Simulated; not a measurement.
# How long does HSE06 take for B23SiO36?

The system is a supercell of composition B23SiO36 with a charge of −1 per cell. A run at the HSE06 level (60 atoms, 1×1×1 shifted k mesh) finished in 24 s, on 8 threads of an Intel Xeon 6975P-C (Granite Rapids), building on an earlier run. Every run below took under a minute.

Cell: 60 atoms, edges of 11.257, 11.257 and 9.429 Å, angles of 131.3°, 131.3° and 84°, 9.13 Å³ per atom. Single points with forces, computed with an electronic-structure code. Settings: no spin polarisation. Each run used 8 threads of an Intel Xeon 6975P-C (Granite Rapids).
- PBEsol (plane waves to 420 eV with PAW (an earlier set); 2×2×2 shifted mesh; started from an earlier run; also populations and analysis of states): 7.7 s; gap 2.49 eV, largest force 0.074 eV/Å
- r²SCAN (plane waves to 500 eV with PAW (an earlier set); 1×1×1 shifted mesh): 4.1 s; gap 3.26 eV, largest force 0.535 eV/Å
- HSE06 (plane waves to 420 eV with PAW (an earlier set); 1×1×1 shifted mesh; started from an earlier run; also populations and analysis of states): 24 s; gap 4.04 eV, largest force 0.535 eV/Å

No ratio to PBEsol is drawn for r²SCAN or HSE06, since the runs differ in settings.

The HSE06 run was launched with `dft run input.yaml --threads 8 --pin off --max-ram 19783MiB --backend cpu --events-out ev --progress --plain --runs-dir out`.

Each time is the wall time of a single run on a shared host, where other jobs can slow it. The program was a development build of December 2026, and later builds may differ in speed. Gaps lie between the cell's highest filled and lowest empty level on the k mesh. The 1×1×1 and 2×2×2 meshes are coarse, and a denser one would cost more. Results belong to these settings; their convergence is not shown here.
